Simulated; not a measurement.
# CH6GaSi2 at 2 levels of theory: results, times and hardware

CH6GaSi2 has 10 atoms, and is taken here with a charge of +1 and with spin multiplicity 1. A run at the r²SCAN-D4/def2-SVP level (112 basis functions) took 8.4 s, on 2 threads of an AMD EPYC (Zen 3). Every run below took under a minute.

Neighbour distances: Ga–Si 2.76 Å, Si–C 1.82 to 2.09 Å, Si–H 1.45 to 1.49 Å, C–H 1.09 Å. Single points, computed with an electronic-structure code. Hardware for each run: 2 threads of an AMD EPYC (Zen 3).
- r²SCAN-D4 (def2-SVP, 112 functions; no search from other starts): 8.4 s; energy −2544.69480 hartree
- HF (STO-3G, 47 functions): 10 s; energy −2512.70135 hartree

No ratio is drawn from the two times, since the runs differ in settings.

The r²SCAN-D4/def2-SVP run was launched with `dft run input.yaml --threads 2 --pin off --max-ram 4350MiB --events-out events.jsonl --progress --plain --runs-dir runs`.

Times are wall-clock times, each measured once on a host shared with other jobs, which makes it rough. The program was a development build of December 2026, and later builds may differ in speed. Unless noted, its times include a search for a lower state from other starts. The results hold for the settings shown, and need not be converged.
